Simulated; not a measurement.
# What PBE and CCSD(T) cost for CH3OSi2

CH3OSi2 has 7 atoms, and is taken here with a charge of −1 and with spin multiplicity 1. A run at the CCSD(T)/def2-TZVPPD level (224 basis functions) took 89 s, on 2 threads of an Arm Neoverse V2. Every run below took under five minutes.

Neighbour distances include: Si–Si 2.30 Å, Si–O 1.63 Å, Si–C 1.77 Å, C–O 1.71 Å. Single points, computed with an electronic-structure code. Settings: def2-TZVPPD (224 functions). Each run used 2 threads of an Arm Neoverse V2.
- PBE-D4: 2.7 s; energy −693.69470 hartree
- r²SCAN-D4: 6.0 s; energy −693.99320 hartree
- B3LYP-D4: 3.8 s; energy −694.15706 hartree
- PBE0-D4: 3.7 s; energy −693.73340 hartree, HOMO–LUMO gap 3.60 eV
- ωB97M-V: 13 s; energy −694.02029 hartree
- CCSD(T) (12 frozen orbitals): 89 s; energy −692.99319 hartree, correlation energy −0.72213 hartree

On like hardware and at like settings, r²SCAN-D4 took about 2.2 times as long as PBE-D4, ωB97M-V about 4.8 times and CCSD(T) about 33 times.

The CCSD(T) run was launched with `dft run in.yaml --threads 2 --pin off --events-out ev --progress --plain --max-ram 4352MiB`.

Each time is the wall time of a single run on a host shared with other jobs, which makes it rough. The program was a development build of December 2026, and later builds may differ in speed. Unless noted, its times include a search for a lower state from other starts. The results hold for the settings shown, and need not be converged.
